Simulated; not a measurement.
# How long does HSE06 take for In12Al12N24?

The system is an interface cell of composition In12Al12N24. A run at the HSE06 level (48 atoms, 3×4×1 k mesh) finished in 27 s, on one NVIDIA H100 GPU and 11 threads of an AMD EPYC 7R13 (Zen 3). Every run below took under a minute.

Cell: 48 atoms, edges of 4.984, 3.114 and 36.932 Å, angles of 90°. Single points with forces, populations and analysis of states, computed with an electronic-structure code. Settings: a 3×4×1 k mesh; no spin polarisation. Hardware for each run: one NVIDIA H100 GPU and 11 threads of an AMD EPYC 7R13 (Zen 3).

| Method | Basis | Gap (eV) | Largest force (eV/Å) | Wall time | Notes |
| --- | --- | --- | --- | --- | --- |
| r²SCAN | PAW, 500 eV | 0.13 | 0.171 | 4.3 s |  |
| HSE06 | PAW, 420 eV | 0.81 | 0.112 | 27 s | also fields on a grid |

No cost ratio is given, since the runs differ in settings.

The HSE06 run was launched with `dft run in.yaml --threads 11 --pin off --max-ram 161500MiB --runs-dir r --events-out ev --progress --plain --backend cuda --devices 0, --max-vram 75GiB`.

Times are wall-clock times, each measured once on a host shared with other jobs, which makes it rough. Other jobs may have used the GPU too. The times of the program are those of a development build of December 2026. Gaps lie between the cell's highest filled and lowest empty level on the k mesh. Results belong to these settings; their convergence is not shown here.
